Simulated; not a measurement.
# C8H20O4W: results and run times by method

C8H20O4W (SMILES CC[O][W](=[O])([CH2]C)([O]CC)[O]CC) has 33 atoms, and is taken here as neutral and with spin multiplicity 3, which need not be its ground state. A run at the B2PLYP/def2-TZVP level (532 basis functions) finished in 45 s, on 8 threads of an Intel Xeon 6975P-C (Granite Rapids). Every run below took under a minute.

Neighbour distances include: W–O 1.73 to 1.95 Å, W–C 2.56 Å, C–O 1.41 to 1.43 Å, C–C 1.49 to 1.52 Å. Single point, computed with an electronic-structure code. Settings: def2-TZVP (532 functions); unrestricted; core potential. PBE0-D4 took 37 s on 8 threads of an AMD EPYC 7R43 (Zen 3). Result: energy −684.50950 hartree.

Neighbour distances include: W–O 1.73 to 1.95 Å, W–C 2.56 Å, C–O 1.41 to 1.43 Å, C–C 1.49 to 1.52 Å. Single point, run with an electronic-structure code. Settings: def2-TZVP (532 functions); unrestricted; core potential. B2PLYP (12 frozen orbitals) took 45 s on 8 threads of an Intel Xeon 6975P-C (Granite Rapids). Result: energy −684.56209 hartree.

The B2PLYP run was launched with `dft run input.yaml --threads 8 --pin off --max-ram 27840MiB --events-out events.jsonl --progress --plain --runs-dir runs`.

Times are wall-clock times, each measured once on a shared host, where other jobs can slow it. The program was a development build of December 2026, and later builds may differ in speed. Unless noted, its times include a search for a lower state from other starts. The results hold for the settings shown, and need not be converged.
